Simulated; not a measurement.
What r²SCAN and PBE0 cost for H2SO2

H2SO2 (SMILES OSO) has 5 atoms, and is taken here as neutral and with spin multiplicity 3, which need not be its ground state. A run at the PBE0/def2-TZVPD level (144 basis functions) finished in 8.4 s, on 2 threads of an Arm Neoverse V1. Every run below took under ten seconds.

Neighbour distances: S–O 1.64 Å, O–H 0.96 Å. Single point, computed with an electronic-structure code. Settings: def2-TZVPD (144 functions); unrestricted. PBE0 took 8.4 s on 2 threads of an Arm Neoverse V1. Result: energy −549.45565 hartree.

Neighbour distances: S–O 1.64 Å, O–H 0.96 Å. Single point, computed with an electronic-structure code. Settings: def2-SVP (56 functions); unrestricted; no search from other starts. r²SCAN-D4 took 1.5 s on 2 threads of an Arm Neoverse V1. Result: energy −549.29493 hartree.

The PBE0/def2-TZVPD run was launched with:
    dft run input.yaml --threads 2 --pin off --max-ram 4350MiB --events-out events.jsonl --progress --plain --runs-dir runs

Times are wall-clock times, each measured once on a host shared with other jobs, which makes it rough. The program was a development build of December 2026, and later builds may differ in speed. Unless noted, its times include a search for a lower state from other starts. Results belong to these settings; their convergence is not shown here.
